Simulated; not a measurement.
The cost of calculations on SiH2SIF

SiH2SIF (SMILES F[SiH](S)I) has 6 atoms, and is taken here as neutral and with spin multiplicity 1. A run at the CCSD(T)/def2-TZVPP level (193 basis functions) finished in 96 s, on 2 threads of an Arm Neoverse V2. Every run below took under five minutes.

Neighbour distances include: Si–I 2.42 Å, Si–S 2.11 Å, Si–F 1.59 Å, S–H 1.34 Å. Single points, computed with an electronic-structure code. Settings: core potential. Each one ran with 2 threads of an Arm Neoverse V2.

Method      Basis                       Energy (hartree)  Correlation energy (hartree)  HOMO–LUMO gap (eV)  Dipole (D)  Wall time  Notes
BLYP-D4     def2-TZVPP (193 functions)  −1086.58810       –                             4.73                –           2.1 s
revPBE-D4   def2-TZVPP (193 functions)  −1086.53118       –                             4.84                –           2.0 s
B97M-V      def2-TZVPP (193 functions)  −1086.41866       –                             5.41                –           11 s
r²SCAN-D4   def2-TZVPP (193 functions)  −1086.67165       –                             5.37                0.76        5.5 s      also forces
HSE06-D4    def2-TZVPP (193 functions)  −1086.28963       –                             6.07                –           3.7 s
PBE0-D4     def2-TZVPP (193 functions)  −1086.30931       –                             6.84                –           3.0 s
r²SCANh-D4  def2-TZVPP (193 functions)  −1086.65288       –                             6.10                –           6.0 s
B2PLYP      def2-TZVPP (193 functions)  −1086.17990       –                             –                   –           5.5 s      15 frozen orbitals
MP2         def2-QZVPP (339 functions)  −1085.22906       −1.26232                      –                   –           14 s       15 frozen orbitals
RPA@PBE     def2-TZVPP (193 functions)  −1085.37913       −1.49311                      –                   –           5.0 s      15 frozen orbitals
CCSD(T)     def2-TZVPP (193 functions)  −1085.00836       −1.06819                      –                   –           96 s       15 frozen orbitals

On like hardware and at like settings, B2PLYP/def2-TZVPP took about 2.6 times as long as BLYP-D4/def2-TZVPP, RPA@PBE/def2-TZVPP about 2.4 times and CCSD(T)/def2-TZVPP about 45 times. No ratio to BLYP-D4/def2-TZVPP is drawn for r²SCAN-D4/def2-TZVPP or MP2/def2-QZVPP, since the runs differ in settings.

The CCSD(T)/def2-TZVPP run was launched with:
    dft run in.yaml --threads 2 --pin off --events-out ev --progress --plain --max-ram 4352MiB

Times are wall-clock times, each measured once on a host shared with other jobs, which makes it rough. The program was a development build of December 2026, and later builds may differ in speed. Unless noted, its times include a search for a lower state from other starts. The results hold for the settings shown, and need not be converged.
